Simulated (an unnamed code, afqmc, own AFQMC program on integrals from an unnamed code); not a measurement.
What PBE and CCSDT(Q) cost for AlNH2

AlNH2 has 4 atoms, and is taken here as neutral and with spin multiplicity 3, which need not be its ground state. A run at the CCSDT(Q)/cc-pVTZ level (92 basis functions) took 22 s in the unnamed code, on one NVIDIA H100 GPU and 2 threads of an AMD EPYC 7R13 (Zen 3).

Neighbour distances: Al–N 1.81 Å, Al–H 1.58 Å. Single points, run with the unnamed code.

Method    Basis                       Energy (hartree)  Correlation energy (hartree)  Wall time  Hardware                                            Notes
PBE       cc-pVTZ (92 functions)      −298.05936        –                             2.9 s      1 × NVIDIA H100 + 2 threads, AMD EPYC 7R13 (Zen 3)  unrestricted
r²SCAN    cc-pVTZ (92 functions)      −298.21491        –                             4.4 s      1 × NVIDIA H100 + 2 threads, AMD EPYC 7R13 (Zen 3)  unrestricted
HF        def2-TZVPP (101 functions)  −297.48721        –                             2.5 s      1 thread, AMD EPYC 7R13 (Zen 3)                     unrestricted
B3LYP     cc-pVTZ (92 functions)      −298.30061        –                             3.5 s      1 × NVIDIA H100 + 2 threads, AMD EPYC 7R13 (Zen 3)  unrestricted
PBE0      cc-pVTZ (92 functions)      −298.09137        –                             3.6 s      1 × NVIDIA H100 + 2 threads, AMD EPYC 7R13 (Zen 3)  unrestricted
ωB97M-V   cc-pVTZ (92 functions)      −298.23431        –                             3.4 s      1 × NVIDIA H100 + 2 threads, AMD EPYC 7R13 (Zen 3)  unrestricted
B2PLYP    cc-pVTZ (92 functions)      −298.11468        –                             2.5 s      1 × NVIDIA H100 + 2 threads, AMD EPYC 7R13 (Zen 3)  6 frozen orbitals; unrestricted
RPA@PBE   cc-pVTZ (92 functions)      −297.88265        −0.42303                      2.9 s      1 × NVIDIA H100 + 2 threads, AMD EPYC 7R13 (Zen 3)  6 frozen orbitals; unrestricted
CCSD(T)   cc-pVTZ (92 functions)      −297.73237        −0.24560                      4.7 s      1 × NVIDIA H100 + 2 threads, AMD EPYC 7R13 (Zen 3)  6 frozen orbitals; unrestricted
CCSD(T)   def2-QZVPP (187 functions)  −297.75700        −0.25991                      9.0 s      1 × NVIDIA H100 + 2 threads, AMD EPYC 7R13 (Zen 3)  6 frozen orbitals; unrestricted
CCSDT(Q)  cc-pVTZ (92 functions)      −297.73358        −0.24681                      22 s       1 × NVIDIA H100 + 2 threads, AMD EPYC 7R13 (Zen 3)  6 frozen orbitals; unrestricted
CCSDTQ    6-31G (26 functions)        −297.50597        −0.11334                      27 s       1 × NVIDIA H100 + 2 threads, AMD EPYC 7R13 (Zen 3)  6 frozen orbitals; unrestricted
full CI   6-31G (26 functions)        −297.50594        –                             44 s       1 × NVIDIA H100 + 2 threads, AMD EPYC 7R13 (Zen 3)  6 frozen orbitals; restricted open-shell

No ratio to PBE/cc-pVTZ is drawn for the higher levels, because of different settings or searches for a lower state. CCSDT(Q)/cc-pVTZ lies 1.21 millihartree below CCSD(T)/cc-pVTZ. A busy host probably lengthened several of these runs.

The geometry is the same as above. Single point, run with afqmc (an in-house AFQMC program). Settings: cc-pVDZ (42 functions); unrestricted; 10 correlated electrons; integrals made beforehand. AFQMC/HF (phaseless, with the HF trial state; statistical error 1.60 millihartree) result: energy −297.65052 hartree.

Another geometry was used too. Neighbour distances: Al–N 1.88 Å, Al–H 1.58 Å. Single points, run with the unnamed code. Settings: cc-pVDZ (42 functions). Each run used 1 thread of an Arm Neoverse V2.

Method          Energy (hartree)  Correlation energy (hartree)  Wall time  Notes
PBE             −298.03099        –                             1.6 s      unrestricted
MP2             −297.62069        −0.16600                      0.93 s     6 frozen orbitals; restricted open-shell; also forces
SC-NEVPT2(6,5)  −297.61961        –                             2.2 s      frozen core; restricted open-shell

No ratio to PBE is drawn for MP2 or SC-NEVPT2(6,5), since the runs differ in settings.

The CCSDT(Q)/cc-pVTZ run was launched with:
    dft run in.yaml --threads 2 --pin off --events-out ev --progress --plain --max-ram 16896MiB --backend cuda --devices 0, --max-vram 18GiB

Each time is the wall time of a single run on a shared host, where other jobs can slow it. Other jobs may have used the GPU too. The unnamed code was a development build of December 2026, and later builds may differ in speed. Unless noted, its times include a search for a lower state from other starts. Results belong to these settings; their convergence is not shown here.
